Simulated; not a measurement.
# Timings for C2H5BO2: SVWN5 and PBE0

C2H5BO2 has 10 atoms, and is taken here with a charge of −1 and with spin multiplicity 2. A run at the PBE0-D3(BJ)-ATM/STO-3G level (30 basis functions) finished in 1.3 s, on 2 threads of an Arm Neoverse V1.

Neighbour distances include: C–O 1.52 Å, B–O 1.33 to 1.34 Å, C–C 1.50 Å, B–C 1.51 Å. Single points with forces, run with an electronic-structure code. Each one ran with 2 threads of an Arm Neoverse V1.

| Method | Basis | Energy (hartree) | Wall time | Notes |
| --- | --- | --- | --- | --- |
| SVWN5 | cc-pVTZ (220 functions) | −252.52345 | 8.0 s | restricted open-shell; density fitting |
| PBE0-D3(BJ)-ATM | STO-3G (30 functions) | −250.67544 | 1.3 s | unrestricted |

No cost ratio is given, since the runs differ in settings.

The PBE0-D3(BJ)-ATM/STO-3G run was launched with `dft run in.yaml --threads 2 --pin off --events-out ev --progress --plain --max-ram 4352MiB`.

Times are wall-clock times, each measured once on a shared host, where other jobs can slow it. The program was a development build of December 2026, and later builds may differ in speed. Unless noted, its times include a search for a lower state from other starts. The results hold for the settings shown, and need not be converged.
